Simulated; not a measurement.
# GaSiH3BrCl at 2 levels of theory: results, times and hardware

GaSiH3BrCl (SMILES [Cl][GaH2-][SiH+]Br) has 7 atoms, and is taken here as neutral and with spin multiplicity 1. A run at the r²SCAN-D4/def2-SVP level (115 basis functions) finished in 1.6 s, on 2 threads of an Intel Xeon Platinum 8375C (Ice Lake).

Neighbour distances include: Si–Br 2.23 Å, Ga–Cl 2.06 Å, Ga–Si 2.53 Å, Ga–H 1.56 to 1.60 Å. Single points, computed with an electronic-structure code. Each run used 2 threads of an Intel Xeon Platinum 8375C (Ice Lake).
- r²SCAN-D4 (def2-SVP, 115 functions; no search from other starts): 1.6 s; energy −5249.67497 hartree, HOMO–LUMO gap 2.36 eV
- HF (STO-3G, 57 functions): 0.54 s; energy −5187.52943 hartree

No ratio is drawn from the two times, since the runs differ in settings.

The r²SCAN-D4/def2-SVP run was launched with `dft run input.yaml --threads 2 --pin off --max-ram 4350MiB --events-out events.jsonl --progress --plain --runs-dir runs`.

Each time is the wall time of a single run on a shared host, where other jobs can slow it. The program was a development build of December 2026, and later builds may differ in speed. Unless noted, its times include a search for a lower state from other starts. Results belong to these settings; their convergence is not shown here.
